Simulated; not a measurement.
# Timings for CH3FInO: HF and r²SCAN

CH3FInO (SMILES [OH2+][CH](F)[In]) has 7 atoms, and is taken here with a charge of +1 and with spin multiplicity 1. A run at the r²SCAN-D4/def2-SVP level (83 basis functions) needed 0.91 s, on 2 threads of an Intel Xeon 6975P-C (Granite Rapids).

Neighbour distances include: In–C 2.63 Å, C–F 1.45 Å, C–O 1.48 Å, O–H 0.98 Å. Single points, computed with an electronic-structure code. Hardware for each run: 2 threads of an Intel Xeon 6975P-C (Granite Rapids).

| Method | Basis | Energy (hartree) | HOMO–LUMO gap (eV) | Wall time | Notes |
| --- | --- | --- | --- | --- | --- |
| r²SCAN-D4 | def2-SVP (83 functions) | −404.59314 | 3.67 | 0.91 s | no search from other starts; core potential |
| HF | STO-3G (45 functions) | −5893.65973 | – | 0.26 s |  |

No cost ratio is given, since the runs differ in settings.

The r²SCAN-D4/def2-SVP run was launched with `dft run input.yaml --threads 2 --pin off --max-ram 4350MiB --events-out events.jsonl --progress --plain --runs-dir runs`.

Each time is the wall time of a single run on a host shared with other jobs, which makes it rough. The times of the program are those of a development build of December 2026. Unless noted, its times include a search for a lower state from other starts. Results belong to these settings; their convergence is not shown here.
